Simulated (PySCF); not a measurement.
# C6H13B2NS at 2 levels of theory: results, times and hardware

C6H13B2NS (SMILES BNB(CC#C)SC(C)C) has 23 atoms, and is taken here as neutral and with spin multiplicity 1. An NMR calculation at the B3LYP/6-31G* level (170 basis functions) finished in 43 s in PySCF, on 1 thread of an Intel Xeon Platinum 8259CL (Cascade Lake). Every run below took under a minute.

Neighbour distances include: C–S 1.86 Å, B–S 1.79 Å, B–N 1.40 to 1.42 Å, C–C 1.20 to 1.52 Å. NMR calculation, computed with PySCF 2.14.0 (with in-house routines). Settings: 6-31G* (170 functions); density fitting. B3LYP took 43 s on 1 thread of an Intel Xeon Platinum 8259CL (Cascade Lake). Result: mean C shielding 152.0 ppm, mean H shielding 29.76 ppm, HOMO–LUMO gap 5.87 eV.

Another geometry was used too. Neighbour distances include: C–S 1.83 Å, B–S 1.79 Å, B–N 1.41 to 1.44 Å, C–C 1.20 to 1.53 Å. Single point, run with PySCF 2.14.0 (with in-house routines). Settings: 6-31G* (170 functions); density fitting. r²SCAN took 57 s on 1 thread of an Intel Xeon Platinum 8259CL (Cascade Lake). Result: energy −738.86398 hartree, HOMO–LUMO gap 4.78 eV, dipole 2.65 D.

Each time is the wall time of a single run on a host shared with other jobs, which makes it rough. Results belong to these settings; their convergence is not shown here.
